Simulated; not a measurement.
# LuCd15Te16: results and run times by method

The system is a supercell of composition LuCd15Te16. A relaxation of the atoms at the r²SCAN level (32 atoms, 2×2×2 shifted k mesh) needed 15 min, on 8 threads of an Arm Neoverse V2.

Starting cell: 32 atoms, edges of 11.355 Å, angles of 109.5°, 35.22 Å³ per atom. Relaxation of the atoms, computed with an electronic-structure code. Further output: populations and fields on a grid. Settings: plane waves to 500 eV with PAW; a 2×2×2 shifted k mesh; spin-polarised. r²SCAN took 15 min on 8 threads of an Arm Neoverse V2. Result: no gap, net moment 0.36 μB.

Another structure of this composition, at the start: 32 atoms, edges of 11.466 Å, angles of 109.5°, 36.27 Å³ per atom. Relaxation of the atoms, computed with an electronic-structure code. Further output: populations and fields on a grid. Settings: plane waves to 420 eV with PAW; a 2×2×2 shifted k mesh; spin-polarised. PBE took 5.9 min on 8 threads of an Arm Neoverse V1. Result: no gap.

The r²SCAN run was launched with `dft run input.yaml --threads 8 --pin off --max-ram 14336MiB --backend cpu --events-out ev --progress --plain --runs-dir out`.

Times are wall-clock times, each measured once on a shared host, where other jobs can slow it. The program was a development build of December 2026, and later builds may differ in speed. Some runs may not have reached the lowest state. Results belong to these settings; their convergence is not shown here.
